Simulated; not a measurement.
# Timings for AgCl: PBEsol and r²SCAN

The system is a periodic cell of composition AgCl. A relaxation of cell and atoms at the r²SCAN+rVV10 level (6 atoms, 12×12×4 k mesh) finished in 1.7 min, on 2 threads of an AMD EPYC 7R13 (Zen 3). Every run below took under five minutes.

Starting cell: 6 atoms, edges of 3.854, 3.854 and 9.428 Å, angles of 90°, 90° and 120°, 20.21 Å³ per atom. Relaxation of cell and atoms, computed with an electronic-structure code. Settings: plane waves to 500 eV with PAW; a 12×12×4 k mesh; no spin polarisation. r²SCAN+rVV10 took 1.7 min on 2 threads of an AMD EPYC 7R13 (Zen 3). Result: relaxed volume 20.79 Å³/atom, gap 1.42 eV.

Starting cell: 12 atoms, edges of 3.921, 7.732 and 9.560 Å, angles of 90.3°, 90.1° and 120.4°, 20.83 Å³ per atom. Relaxation of cell and atoms, run with an electronic-structure code. Further output: fields on a grid. Settings: plane waves to 420 eV with PAW; a 6×6×2 k mesh; no spin polarisation. PBEsol took 96 s on one NVIDIA H100 GPU and 2 threads of an AMD EPYC 7R13 (Zen 3). Result: relaxed volume 20.21 Å³/atom, gap 0.72 eV.

The r²SCAN+rVV10 run was launched with `dft run input.yaml --threads 2 --pin off --max-ram 29491MiB --backend cpu --events-out ev --progress --plain --runs-dir out`.

Times are wall-clock times, each measured once on a shared host, where other jobs can slow it. Other jobs may have used the GPU too. The program was a development build of December 2026, and later builds may differ in speed. Gaps are read on the k mesh, which can miss the band edges. The results hold for the settings shown, and need not be converged.
